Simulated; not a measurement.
# C3H5ClO2S at 3 levels of theory: results, times and hardware

C3H5ClO2S (SMILES CC=CS(=O)(=O)Cl) has 12 atoms, and is taken here as neutral and with spin multiplicity 1. A run at the CCSD(T)/def2-SVP level (131 basis functions) took 19 s, on 4 threads of an Arm Neoverse V1.

Neighbour distances include: S–Cl 2.14 Å, S–O 1.45 to 1.46 Å, C–S 1.77 Å, C–C 1.34 to 1.49 Å. Single points, run with an electronic-structure code. Each run used 4 threads of an Arm Neoverse V1.

| Method | Basis | Energy (hartree) | Correlation energy (hartree) | Wall time | Notes |
| --- | --- | --- | --- | --- | --- |
| MP2 | def2-TZVPP (309 functions) | −1124.69221 | −1.35426 | 7.5 s | 15 frozen orbitals |
| CCSD(T) | def2-SVP (131 functions) | −1123.80973 | −1.14573 | 19 s | 15 frozen orbitals |

No ratio is drawn from the two times, since the runs differ in settings.

Another geometry was used too. Neighbour distances include: S–Cl 2.05 Å, S–O 1.43 Å, C–S 1.77 Å, C–C 1.32 to 1.48 Å. Single point, run with an electronic-structure code. Settings: def2-SVP (131 functions); no search from other starts. r²SCAN-D4 took 1.8 s on 4 threads of an Arm Neoverse V1. Result: energy −1125.41484 hartree.

The CCSD(T)/def2-SVP run was launched with `dft run input.yaml --threads 4 --pin off --max-ram 7830MiB --events-out events.jsonl --progress --plain --runs-dir runs`.

Times are wall-clock times, each measured once on a shared host, where other jobs can slow it. The program was a development build of December 2026, and later builds may differ in speed. Unless noted, its times include a search for a lower state from other starts. The results hold for the settings shown, and need not be converged.
